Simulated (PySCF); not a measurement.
# The cost of calculations on C4H12Ge2

C4H12Ge2 (SMILES C=C[CH2][GeH2][CH2][GeH3]) has 18 atoms, and is taken here as neutral and with spin multiplicity 1. An NMR calculation at the PBE0/pcSseg-1 level (210 basis functions) finished in 36 s in PySCF, on 1 thread of an Arm Neoverse V2. Every run below took under a minute.

Neighbour distances: Ge–C 1.95 to 1.97 Å, C–C 1.34 to 1.49 Å, Ge–H 1.54 to 1.55 Å, C–H 1.09 to 1.10 Å. NMR calculations, run with PySCF 2.14.0 (with in-house routines). Settings: pcSseg-1 (210 functions); density fitting. Each run used 1 thread of an Arm Neoverse V2.

| Method | Mean C shielding (ppm) | Mean H shielding (ppm) | HOMO–LUMO gap (eV) | Wall time | Notes |
| --- | --- | --- | --- | --- | --- |
| CAM-B3LYP | 113.7 | 28.02 | 9.57 | 48 s |  |
| PBE0 | 116.6 | 27.82 | 7.18 | 36 s | continuum solvent, dimethylsulfoxide |

No ratio is drawn from the two times, since the runs differ in settings.

Each time is the wall time of a single run on a shared host, where other jobs can slow it. Results belong to these settings; their convergence is not shown here.
